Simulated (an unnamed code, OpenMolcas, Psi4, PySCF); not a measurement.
The cost of calculations on C2H3Cl

C2H3Cl (SMILES C=CCl) has 6 atoms, and is taken here as neutral and with spin multiplicity 3, which need not be its ground state. A run at the CCSD(T)/def2-SVPD level (91 basis functions) needed 47 s in the unnamed code, on 1 thread of an Arm Neoverse V1.

Neighbour distances: C–Cl 1.72 Å, C–C 1.32 Å, C–H 1.08 Å. Single points, computed with the unnamed code. Settings: def2-SVPD (91 functions); unrestricted. Each one ran with 1 thread of an Arm Neoverse V1.

Method    Energy (hartree)  Correlation energy (hartree)  Wall time  Notes
PBE       −537.54385        –                             8.7 s
revPBE    −537.73590        –                             8.7 s
r²SCAN    −537.76629        –                             16 s
HF        −536.63383        –                             3.3 s
B3LYP     −537.85680        –                             9.9 s
HSE06     −537.58176        –                             11 s
PBE0      −537.59439        –                             11 s
PBE-QIDH  −537.46026        –                             11 s       7 frozen orbitals
MP2       −537.01499        −0.38116                      3.6 s      7 frozen orbitals
RPA@PBE   −537.26580        −0.66318                      16 s       7 frozen orbitals
CCSD(T)   −537.07050        −0.43667                      47 s       7 frozen orbitals

No ratio to PBE is drawn for the higher levels, because of different settings or searches for a lower state. MP2 gives 87 % of the correlation energy of CCSD(T).

The geometry is the same as above. Single points, run with Psi4 1.11. Settings: def2-SVPD (91 functions); unrestricted. Each run used 1 thread of an Intel Xeon at 2.5 GHz (Skylake/Cascade Lake).

Method   Energy (hartree)  Correlation energy (hartree)  Dipole (D)  Notes
PBE      −537.54385        –                             0.80        also forces
M06-L    −537.82628        –                             1.06
HF       −536.63383        –                             1.60
PBE0     −537.59439        –                             1.07        also forces
B2PLYP   −537.60380        –                             –           7 frozen orbitals; density fitting for correlation
MP2      −537.01499        −0.38116                      –           7 frozen orbitals
MP3      −537.05131        −0.41748                      –           7 frozen orbitals
CCSD(T)  −537.07050        −0.43667                      –           7 frozen orbitals

MP2 gives 87 % of the correlation energy of CCSD(T).

The geometry is the same as above. Single points, computed with PySCF 2.14.0. Settings: def2-SVPD (91 functions); unrestricted. Hardware for each run: 1 thread of an Arm Neoverse V1.

Method   Energy (hartree)  Correlation energy (hartree)  Dipole (D)  Notes
PBE      −537.54385        –                             0.80
r²SCAN   −537.76629        –                             1.08
B3LYP    −537.85680        –                             0.94
B2PLYP   −537.60380        –                             –           7 frozen orbitals
CCSD(T)  −537.07050        −0.43667                      –           7 frozen orbitals

The geometry is the same as above. Single points, run with OpenMolcas 26.06. Settings: def2-SVPD (91 functions). Hardware for each run: 1 thread of an Arm Neoverse V1.

Method   Energy (hartree)  Dipole (D)  Notes
PBE      −537.54385        0.80        unrestricted
r²SCAN   −537.76629        1.08        unrestricted
HF       −536.63383        1.60        unrestricted
PBE0     −537.59439        1.07        unrestricted
CCSD(T)  −537.07049        –           7 frozen orbitals; restricted open-shell

The CCSD(T) (unnamed code) run was launched with:
    dft run input.yaml --threads 1 --pin off --max-ram 3480MiB --events-out events.jsonl --progress --plain --runs-dir runs

Each time is the wall time of a single run on a host shared with other jobs, which makes it rough. The unnamed code was a development build of December 2026, and later builds may differ in speed. Unless noted, its times include a search for a lower state from other starts. Results belong to these settings; their convergence is not shown here.
